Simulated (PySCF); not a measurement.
# Timings for C2H8AsBO: TPSS, MP2 and more

C2H8AsBO (SMILES C[AsH]B(C)O) has 13 atoms, and is taken here as neutral and with spin multiplicity 1. A run at the MP2/cc-pVDZ level (123 basis functions) needed 38 s in PySCF, on 1 thread of an Intel Xeon 6975P-C (Granite Rapids). Every run below took under five minutes.

Neighbour distances include: C–As 1.98 Å, B–As 2.06 Å, B–O 1.34 Å, B–C 1.59 Å. Single points with forces, computed with PySCF 2.14.0. Each one ran with 1 thread of an Intel Xeon 6975P-C (Granite Rapids).

| Method | Basis | Energy (hartree) | Correlation energy (hartree) | HOMO–LUMO gap (eV) | Dipole (D) | Wall time | Notes |
| --- | --- | --- | --- | --- | --- | --- | --- |
| TPSS | pcseg-1 (123 functions) | −2416.72874 | – | 4.77 | 0.98 | 89 s |  |
| HF | def2-SVP (128 functions) | −2413.78612 | – | 12.67 | 0.94 | 15 s |  |
| B3LYP | def2-SVP (128 functions) | −2416.67157 | – | 6.19 | 0.89 | 44 s |  |
| PBE0 | def2-SVP (128 functions) | −2416.13845 | – | 6.59 | 0.97 | 48 s |  |
| MP2 | cc-pVDZ (123 functions) | −2414.87199 | −0.69437 | – | – | 38 s | 13 frozen orbitals |

With matching settings and hardware, PBE0/def2-SVP took about 3.3 times as long as HF/def2-SVP. No ratio to HF/def2-SVP is drawn for MP2/cc-pVDZ, since the runs differ in settings.

The MP2/cc-pVDZ run was launched with `OMP_NUM_THREADS=1 python input.py`.

Each time is the wall time of a single run on a host shared with other jobs, which makes it rough. Results belong to these settings; their convergence is not shown here.
